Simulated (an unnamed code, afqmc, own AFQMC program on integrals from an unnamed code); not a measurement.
The cost of calculations on MoNH3

MoNH3 has 5 atoms, and is taken here with a charge of +1 and with spin multiplicity 8, which need not be its ground state. A run at the CCSD(T)/def2-QZVPP level (228 basis functions) took 13 s in the unnamed code, on one NVIDIA H100 GPU and 1 thread of an AMD EPYC 7R13 (Zen 3).

Neighbour distances: Mo–N 2.61 Å, N–H 1.01 Å. Single points, computed with the unnamed code. Settings: unrestricted; core potential.

Method    Basis                       Energy (hartree)  Correlation energy (hartree)  Wall time  Hardware                                           Notes
PBE       def2-TZVP (89 functions)    −124.20756        –                             2.3 s      1 thread, AMD EPYC 7R13 (Zen 3)
r²SCAN    def2-TZVP (89 functions)    −124.28027        –                             3.9 s      1 thread, AMD EPYC 7R13 (Zen 3)
B3LYP     def2-TZVP (89 functions)    −124.28032        –                             2.6 s      1 thread, AMD EPYC 7R13 (Zen 3)
PBE0      def2-TZVP (89 functions)    −124.19603        –                             2.4 s      1 thread, AMD EPYC 7R13 (Zen 3)
ωB97M-V   def2-TZVP (89 functions)    −124.13401        –                             11 s       1 thread, AMD EPYC 7R13 (Zen 3)
B2PLYP    def2-TZVP (89 functions)    −124.02463        –                             4.0 s      1 thread, AMD EPYC 7R13 (Zen 3)                    5 frozen orbitals
CCSD(T)   def2-TZVPP (129 functions)  −123.70803        −0.29692                      7.5 s      1 × NVIDIA H100 + 1 thread, AMD EPYC 7R13 (Zen 3)  5 frozen orbitals
CCSD(T)   def2-QZVPP (228 functions)  −123.72998        −0.31474                      13 s       1 × NVIDIA H100 + 1 thread, AMD EPYC 7R13 (Zen 3)  5 frozen orbitals
CCSDT(Q)  def2-SVP (60 functions)     −123.55270        −0.23374                      12 s       1 × NVIDIA H100 + 1 thread, AMD EPYC 7R13 (Zen 3)  5 frozen orbitals

No ratio to PBE/def2-TZVP is drawn for the higher levels, because of different hardware or settings or searches for a lower state.

The geometry is the same as above. Single point, computed with afqmc (an in-house AFQMC program). Settings: def2-SVP (60 functions); unrestricted; 13 correlated electrons; integrals made beforehand. AFQMC/CISD (phaseless, with the CISD trial state; statistical error 0.15 millihartree) result: energy −123.55248 hartree.

The CCSD(T)/def2-QZVPP run was launched with:
    dft run in.yaml --threads 1 --pin off --events-out ev --progress --plain --max-ram 24576MiB --backend cuda --devices 0, --max-vram 18GiB

Each time is the wall time of a single run on a shared host, where other jobs can slow it. Other jobs may have used the GPU too. The times of the unnamed code are those of a development build of December 2026. Unless noted, its times include a search for a lower state from other starts. The results hold for the settings shown, and need not be converged.
